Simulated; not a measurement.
# CH5BFLiSi at 3 levels of theory: results, times and hardware

CH5BFLiSi has 10 atoms, and is taken here as neutral and with spin multiplicity 1. A run at the CCSD(T)/def2-SVP level (94 basis functions) took 11 s, on 2 threads of an Intel Xeon at 2.5 GHz (Skylake/Cascade Lake). Every run below took under a minute.

Neighbour distances include: Si–C 1.84 Å, B–F 1.44 Å, Li–F 1.81 Å, B–C 1.47 Å. Single points, run with an electronic-structure code. Each run used 2 threads of an Intel Xeon at 2.5 GHz (Skylake/Cascade Lake).
- MP2 (def2-TZVPP, 224 functions; 8 frozen orbitals): 9.9 s; energy −462.12955 hartree, correlation energy −0.69757 hartree
- CCSD(T) (def2-SVP, 94 functions; 8 frozen orbitals): 11 s; energy −461.71340 hartree, correlation energy −0.58400 hartree

No ratio is drawn from the two times, since the runs differ in settings.

Another geometry was used too. Neighbour distances include: Si–C 1.86 Å, B–F 1.49 Å, Li–F 1.72 Å, B–C 1.45 Å. Single point, computed with an electronic-structure code. Settings: def2-SVP (94 functions); no search from other starts. r²SCAN-D4 took 3.3 s on 2 threads of an Intel Xeon at 2.5 GHz (Skylake/Cascade Lake). Result: energy −462.54633 hartree.

The CCSD(T)/def2-SVP run was launched with `dft run input.yaml --threads 2 --pin off --max-ram 4350MiB --events-out events.jsonl --progress --plain --runs-dir runs`.

Each time is the wall time of a single run on a host shared with other jobs, which makes it rough. The program was a development build of December 2026, and later builds may differ in speed. Unless noted, its times include a search for a lower state from other starts. Results belong to these settings; their convergence is not shown here.
